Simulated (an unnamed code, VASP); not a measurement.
# How long does r²SCAN take for Na3BiO3?

The system is a crystal of composition Na3BiO3. A relaxation of cell and atoms at the r²SCAN+rVV10 level (7 atoms, 4×8×4 k mesh) took 1.9 min in the unnamed code, on 4 threads of an Arm Neoverse V1.

Starting cell: 7 atoms, space group Pm, edges of 5.866, 3.319 and 6.316 Å, angles of 90°, 119.5° and 90°, 15.28 Å³ per atom. Relaxation of cell and atoms, run with the unnamed code. Settings: plane waves to 500 eV with PAW; a 4×8×4 k mesh; no spin polarisation. r²SCAN+rVV10 took 1.9 min on 4 threads of an Arm Neoverse V1. Result: relaxed volume 14.85 Å³/atom, gap 2.42 eV.

The cell is the same as at the start above. Single point with forces and stress, run with VASP 6.6.1. Settings: plane waves to 600 eV with PAW (Bi_d, Na_pv, O); a 4×6×4 k mesh; no spin polarisation; PBEsol. Result: gap 2.06 eV, pressure 0.1 GPa, largest force 0.062 eV/Å.

The r²SCAN+rVV10 run was launched with `dft run input.yaml --threads 4 --pin off --max-ram 4608MiB --backend cpu --events-out ev --progress --plain --runs-dir out`.

Times are wall-clock times, each measured once on a host shared with other jobs, which makes it rough. The unnamed code was a development build of December 2026, and later builds may differ in speed. Gaps are read on the k mesh, which can miss the band edges. The results hold for the settings shown, and need not be converged.
